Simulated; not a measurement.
C3H5ClF2Si: results and run times by method

C3H5ClF2Si (SMILES C=C(CCl)[SiH](F)F) has 12 atoms, and is taken here as neutral and with spin multiplicity 3, which need not be its ground state. A run at the CCSD(T)/def2-SVP level (131 basis functions) finished in 94 s, on 4 threads of an Arm Neoverse V1. Every run below took under five minutes.

Neighbour distances include: C–Cl 1.84 Å, Si–F 1.62 Å, Si–C 1.85 Å, C–C 1.45 to 1.49 Å. Single points, computed with an electronic-structure code. Settings: unrestricted. Hardware for each run: 4 threads of an Arm Neoverse V1.

Method   Basis                       Energy (hartree)  Correlation energy (hartree)  Wall time  Notes
MP2      def2-TZVPP (309 functions)  −1065.29598       −1.24994                      14 s       15 frozen orbitals
CCSD(T)  def2-SVP (131 functions)    −1064.43099       −1.04279                      94 s       15 frozen orbitals

No cost ratio is given, since the runs differ in settings.

The CCSD(T)/def2-SVP run was launched with:
    dft run input.yaml --threads 4 --pin off --max-ram 7830MiB --events-out events.jsonl --progress --plain --runs-dir runs

Each time is the wall time of a single run on a host shared with other jobs, which makes it rough. The times of the program are those of a development build of December 2026. Unless noted, its times include a search for a lower state from other starts. The results hold for the settings shown, and need not be converged.
